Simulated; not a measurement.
# The cost of calculations on CH7MoN3O

CH7MoN3O (SMILES C[O][Mo](=[NH])(=[NH])[NH2]) has 13 atoms, and is taken here as neutral and with spin multiplicity 3, which need not be its ground state. A run at the B3LYP5/cc-pVTZ-DK level (325 basis functions) took 3.8 min, on 4 threads of an Arm Neoverse V2.

Neighbour distances include: Mo–O 1.98 Å, Mo–N 1.82 to 2.04 Å, C–O 1.47 Å, N–H 1.06 Å. The geometry need not be a minimum. Single point with forces, run with an electronic-structure code. Settings: cc-pVTZ-DK (325 functions); unrestricted. B3LYP5 took 3.8 min on 4 threads of an Arm Neoverse V2. Result: energy −4330.16344 hartree, dipole 1.37 D.

Another geometry was used too. Neighbour distances include: Mo–O 1.87 Å, Mo–N 1.78 to 1.83 Å, C–O 1.52 Å, N–H 0.95 to 1.11 Å. The geometry need not be a minimum. Single point, run with an electronic-structure code. Settings: ANO-RCC-VTZP (316 functions); unrestricted. revPBE-D3(BJ) took 4.6 min on 4 threads of an Arm Neoverse V2. Result: energy −4330.16498 hartree.

The B3LYP5/cc-pVTZ-DK run was launched with `dft run in.yaml --threads 4 --pin off --events-out ev --progress --plain --max-ram 11315MiB`.

Each time is the wall time of a single run on a host shared with other jobs, which makes it rough. The program was a development build of December 2026, and later builds may differ in speed. Unless noted, its times include a search for a lower state from other starts. The results hold for the settings shown, and need not be converged.
